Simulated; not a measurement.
# The cost of calculations on BSi2NH6F2

BSi2NH6F2 (SMILES F[SiH2]BN[SiH2]F) has 12 atoms, and is taken here as neutral and with spin multiplicity 1. A run at the r²SCAN-D4/def2-SVP level (122 basis functions) took 1.4 s, on 2 threads of an Intel Xeon 6975P-C (Granite Rapids). Every run below took under ten seconds.

Neighbour distances include: Si–F 1.61 to 1.64 Å, Si–N 1.75 Å, B–Si 1.95 Å, B–N 1.40 Å. Single points, computed with an electronic-structure code. Each run used 2 threads of an Intel Xeon 6975P-C (Granite Rapids).

| Method | Basis | Energy (hartree) | HOMO–LUMO gap (eV) | Wall time | Notes |
| --- | --- | --- | --- | --- | --- |
| r²SCAN-D4 | def2-SVP (122 functions) | −861.44844 | 5.33 | 1.4 s | no search from other starts |
| HF | STO-3G (44 functions) | −848.99221 | – | 0.18 s |  |

No cost ratio is given, since the runs differ in settings.

The r²SCAN-D4/def2-SVP run was launched with `dft run input.yaml --threads 2 --pin off --max-ram 5220MiB --events-out events.jsonl --progress --plain --runs-dir runs`.

Times are wall-clock times, each measured once on a host shared with other jobs, which makes it rough. The times of the program are those of a development build of December 2026. Unless noted, its times include a search for a lower state from other starts. Results belong to these settings; their convergence is not shown here.
